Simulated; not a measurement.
# How long does r²SCANh take for Zr7AsHO16?

The system is a supercell of composition Zr7AsHO16 with a charge of −1 per cell. A run at the r²SCANh level (25 atoms, 1×1×1 shifted k mesh) took 44 s, on 8 threads of an Arm Neoverse V2.

Cell: 25 atoms, edges of 7.358 Å, angles of 121°, 121° and 88.2°, 11.08 Å³ per atom. Single points with forces, computed with an electronic-structure code. Settings: a 1×1×1 shifted k mesh; spin-polarised; total moment held. Each run used 8 threads of an Arm Neoverse V2.

| Method | Basis | Gap (eV) | Largest force (eV/Å) | Net moment (μB) | Wall time |
| --- | --- | --- | --- | --- | --- |
| PBE | PAW (an earlier set), 420 eV | 0.57 | 3.162 | 1.00 | 2.8 s |
| r²SCANh | PAW (an earlier set), 500 eV | 1.57 | 3.224 | 1.00 | 44 s |

No cost ratio is given, since the runs differ in settings. At one k point in this cell, the results of r²SCANh may be off. The forces show that the atoms are well away from equilibrium.

The r²SCANh run was launched with `dft run input.yaml --threads 8 --pin off --max-ram 18841MiB --backend cpu --events-out ev --progress --plain --runs-dir out`.

Each time is the wall time of a single run on a shared host, where other jobs can slow it. The program was a development build of December 2026, and later builds may differ in speed. With spin, its times can include a search for a lower state. Gaps lie between the cell's highest filled and lowest empty level on the k mesh. The 1×1×1 mesh is coarse, and a denser one would cost more. The results hold for the settings shown, and need not be converged.
